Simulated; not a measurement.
# AlS at 15 levels of theory: results, times and hardware

AlS has 2 atoms, and is taken here with a charge of +1 and with spin multiplicity 5, which need not be its ground state. A run at the CCSD(T)/def2-QZVPP level (140 basis functions) took 9.5 s, on 4 threads of an Arm Neoverse V1. Every run below took under a minute.

Neighbour distances: Al–S 2.24 Å. Single points, computed with an electronic-structure code.

| Method | Basis | Energy (hartree) | Correlation energy (hartree) | Wall time | Hardware | Notes |
| --- | --- | --- | --- | --- | --- | --- |
| PBE | 6-31G (26 functions) | −639.76987 | – | 0.79 s | 1 thread, Intel Xeon Platinum 8488C (Sapphire Rapids) | unrestricted |
| revPBE | 6-31G (26 functions) | −639.95879 | – | 0.69 s | 1 thread, Intel Xeon Platinum 8488C (Sapphire Rapids) | unrestricted |
| r²SCAN | 6-31G (26 functions) | −640.02783 | – | 1.5 s | 1 thread, Intel Xeon Platinum 8488C (Sapphire Rapids) | unrestricted |
| HF | 6-31G (26 functions) | −639.00805 | – | 0.21 s | 1 thread, Intel Xeon Platinum 8488C (Sapphire Rapids) | unrestricted |
| B3LYP | 6-31G (26 functions) | −640.11215 | – | 0.88 s | 1 thread, Intel Xeon Platinum 8488C (Sapphire Rapids) | unrestricted |
| PBE0 | 6-31G (26 functions) | −639.82999 | – | 0.51 s | 1 thread, Intel Xeon Platinum 8488C (Sapphire Rapids) | unrestricted |
| ωB97M-V | 6-31G (26 functions) | −640.03703 | – | 2.0 s | 1 thread, Intel Xeon Platinum 8488C (Sapphire Rapids) | unrestricted |
| B2PLYP | 6-31G (26 functions) | −639.80379 | – | 0.57 s | 1 thread, Intel Xeon Platinum 8488C (Sapphire Rapids) | 10 frozen orbitals; unrestricted |
| MP2 | STO-3G (18 functions) | −631.90448 | −0.01379 | 0.12 s | 1 thread, Intel Xeon Platinum 8488C (Sapphire Rapids) | no frozen orbitals; restricted open-shell |
| RPA@PBE | 6-31G (26 functions) | −639.08139 | −0.08384 | 1.1 s | 1 thread, Intel Xeon Platinum 8488C (Sapphire Rapids) | 10 frozen orbitals; unrestricted |
| CCSD(T) | 6-31G (26 functions) | −639.04162 | −0.03356 | 0.60 s | 1 thread, Intel Xeon Platinum 8488C (Sapphire Rapids) | 10 frozen orbitals; unrestricted |
| CCSD(T) | def2-QZVPP (140 functions) | −639.27925 | −0.17478 | 9.5 s | 4 threads, Arm Neoverse V1 | 10 frozen orbitals; unrestricted |
| CCSDT | 6-31G (26 functions) | −639.04180 | −0.03556 | 2.5 s | 1 thread, Intel Xeon Platinum 8488C (Sapphire Rapids) | 10 frozen orbitals; restricted open-shell; also forces |
| CCSDT(Q) | 6-31G (26 functions) | −639.04182 | −0.03376 | 2.0 s | 1 thread, Intel Xeon Platinum 8488C (Sapphire Rapids) | 10 frozen orbitals; unrestricted |
| CCSDTQ | 6-31G (26 functions) | −639.04181 | −0.03375 | 13 s | 1 thread, Intel Xeon Platinum 8488C (Sapphire Rapids) | 10 frozen orbitals; unrestricted |
| full CI | 6-31G (26 functions) | −639.04178 | – | 3.7 s | 1 thread, Intel Xeon Platinum 8488C (Sapphire Rapids) | 10 frozen orbitals; restricted open-shell |

No ratio to PBE/6-31G is drawn for the higher levels, because of different hardware or settings or searches for a lower state. CCSDTQ/6-31G lies 0.19 millihartree below CCSD(T)/6-31G.

The CCSD(T)/def2-QZVPP run was launched with `dft run in.yaml --threads 4 --pin off --events-out ev --progress --plain --max-ram 9574MiB`.

Times are wall-clock times, each measured once on a host shared with other jobs, which makes it rough. The times of the program are those of a development build of December 2026. Unless noted, its times include a search for a lower state from other starts. The results hold for the settings shown, and need not be converged.
